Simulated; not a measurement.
# Timings for SeCl2: PBE, PBE0 and more

SeCl2 has 3 atoms, and is taken here as neutral and with spin multiplicity 3, which need not be its ground state. A run at the PBE0-D4/def2-TZVP level (122 basis functions) finished in 3.2 s, on 4 threads of an Arm Neoverse V2. Every run below took under ten seconds.

Neighbour distances: Se–Cl 2.15 Å. Single points, computed with an electronic-structure code. Settings: def2-TZVP (122 functions); unrestricted; no search from other starts. Each one ran with 4 threads of an Arm Neoverse V2.
- PBE-D4 (started from an earlier run): 1.4 s; energy −3321.18990 hartree
- r²SCAN-D4 (started from an earlier run): 4.4 s; energy −3321.84070 hartree
- PBE0-D4: 3.2 s; energy −3321.32516 hartree

No ratio to PBE-D4 is drawn for r²SCAN-D4 or PBE0-D4, because of different settings or a start from an earlier run.

The PBE0-D4 run was launched with `dft run in.yaml --threads 4 --pin off --events-out ev --progress --plain --max-ram 3916MiB`.

Each time is the wall time of a single run on a shared host, where other jobs can slow it. The program was a development build of December 2026, and later builds may differ in speed. Results belong to these settings; their convergence is not shown here.
